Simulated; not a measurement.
# C5H5NO at 3 levels of theory: results, times and hardware

C5H5NO (SMILES C=Cc1ncco1) has 12 atoms, and is taken here as neutral and with spin multiplicity 1. A run at the CCSD(T)/def2-SVP level (123 basis functions) needed 62 s, on 2 threads of an AMD EPYC (Zen 3).

Neighbour distances: C–O 1.35 Å, C–N 1.30 to 1.37 Å, C–C 1.34 to 1.45 Å, C–H 1.09 Å. Single points, run with an electronic-structure code. Hardware for each run: 2 threads of an AMD EPYC (Zen 3).
- MP2 (def2-TZVPP, 287 functions; 7 frozen orbitals): 26 s; energy −322.85858 hartree, correlation energy −1.21395 hartree
- CCSD(T) (def2-SVP, 123 functions; 7 frozen orbitals): 62 s; energy −322.34740 hartree, correlation energy −1.06948 hartree

No ratio is drawn from the two times, since the runs differ in settings.

Another geometry was used too. Neighbour distances: C–O 1.35 Å, C–N 1.30 to 1.36 Å, C–C 1.33 to 1.44 Å, C–H 1.07 to 1.08 Å. Single point, run with an electronic-structure code. Settings: def2-SVP (123 functions); no search from other starts. r²SCAN-D4 took 5.4 s on 2 threads of an AMD EPYC (Zen 3). Result: energy −323.05815 hartree, HOMO–LUMO gap 3.86 eV.

The CCSD(T)/def2-SVP run was launched with `dft run input.yaml --threads 2 --pin off --max-ram 5220MiB --events-out events.jsonl --progress --plain --runs-dir runs`.

Times are wall-clock times, each measured once on a host shared with other jobs, which makes it rough. The program was a development build of December 2026, and later builds may differ in speed. Unless noted, its times include a search for a lower state from other starts. Results belong to these settings; their convergence is not shown here.
